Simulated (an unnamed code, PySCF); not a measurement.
# What r²SCAN and CCSD(T) cost for Ge2SiH7F

Ge2SiH7F (SMILES F[SiH2][GeH2][GeH3]) has 11 atoms, and is taken here as neutral and with spin multiplicity 1. A run at the CCSD(T)/def2-SVP level (131 basis functions) took 24 s in the unnamed code, on 2 threads of an Intel Xeon Platinum 8259CL (Cascade Lake).

Neighbour distances include: Ge–Ge 2.42 Å, Ge–Si 2.38 Å, Si–F 1.64 Å, Ge–H 1.54 Å. Single points, computed with the unnamed code. Each run used 2 threads of an Intel Xeon Platinum 8259CL (Cascade Lake).

| Method | Basis | Energy (hartree) | Correlation energy (hartree) | Wall time | Notes |
| --- | --- | --- | --- | --- | --- |
| MP2 | def2-TZVPP (267 functions) | −4544.20319 | −0.90184 | 12 s | 24 frozen orbitals |
| CCSD(T) | def2-SVP (131 functions) | −4543.34816 | −0.81244 | 24 s | 24 frozen orbitals |

No ratio is drawn from the two times, since the runs differ in settings.

Another geometry was used too. Neighbour distances include: Ge–Ge 2.38 Å, Ge–Si 2.34 Å, Si–F 1.61 Å, Ge–H 1.50 to 1.51 Å. TDDFT calculation with polarisability, run with PySCF 2.14.0 (with in-house routines). Settings: def2-SVPD (179 functions); density fitting; PBE0 (6 singlets and 2 triplets). Result: lowest singlet excitation 6.30 eV, HOMO–LUMO gap 7.43 eV.

Neighbour distances include: Ge–Ge 2.38 Å, Ge–Si 2.34 Å, Si–F 1.61 Å, Ge–H 1.50 to 1.51 Å. Single point, computed with the unnamed code. Settings: def2-SVP (131 functions); no search from other starts. r²SCAN-D4 took 2.6 s on 2 threads of an Intel Xeon Platinum 8259CL (Cascade Lake). Result: energy −4546.82303 hartree, HOMO–LUMO gap 6.20 eV.

The CCSD(T)/def2-SVP run was launched with `dft run input.yaml --threads 2 --pin off --max-ram 5220MiB --events-out events.jsonl --progress --plain --runs-dir runs`.

Times are wall-clock times, each measured once on a host shared with other jobs, which makes it rough. The unnamed code was a development build of December 2026, and later builds may differ in speed. Unless noted, its times include a search for a lower state from other starts. Results belong to these settings; their convergence is not shown here.
